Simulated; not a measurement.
# What MP2 and CCSD(T) cost for GaSi2H3Cl

GaSi2H3Cl has 7 atoms, and is taken here as neutral and with spin multiplicity 2. A run at the CCSD(T)/def2-SVP level (101 basis functions) finished in 28 s, on 2 threads of an Intel Xeon Platinum 8259CL (Cascade Lake). Every run below took under a minute.

Neighbour distances include: Ga–Cl 2.77 Å, Ga–Si 2.73 Å, Si–Cl 2.23 Å, Si–Si 2.35 Å. Single points, run with an electronic-structure code. Settings: unrestricted. Each run used 2 threads of an Intel Xeon Platinum 8259CL (Cascade Lake).
- MP2 (def2-TZVPP, 216 functions; 24 frozen orbitals): 19 s; energy −2963.00453 hartree, correlation energy −0.61511 hartree
- CCSD(T) (def2-SVP, 101 functions; 24 frozen orbitals): 28 s; energy −2962.34759 hartree, correlation energy −0.56845 hartree

No ratio is drawn from the two times, since the runs differ in settings. ⟨S²⟩ of the unrestricted determinant reaches 0.92, against 0.75 for a pure spin state.

The CCSD(T)/def2-SVP run was launched with `dft run input.yaml --threads 2 --pin off --max-ram 4350MiB --events-out events.jsonl --progress --plain --runs-dir runs`.

Each time is the wall time of a single run on a shared host, where other jobs can slow it. The program was a development build of December 2026, and later builds may differ in speed. Unless noted, its times include a search for a lower state from other starts. The results hold for the settings shown, and need not be converged.
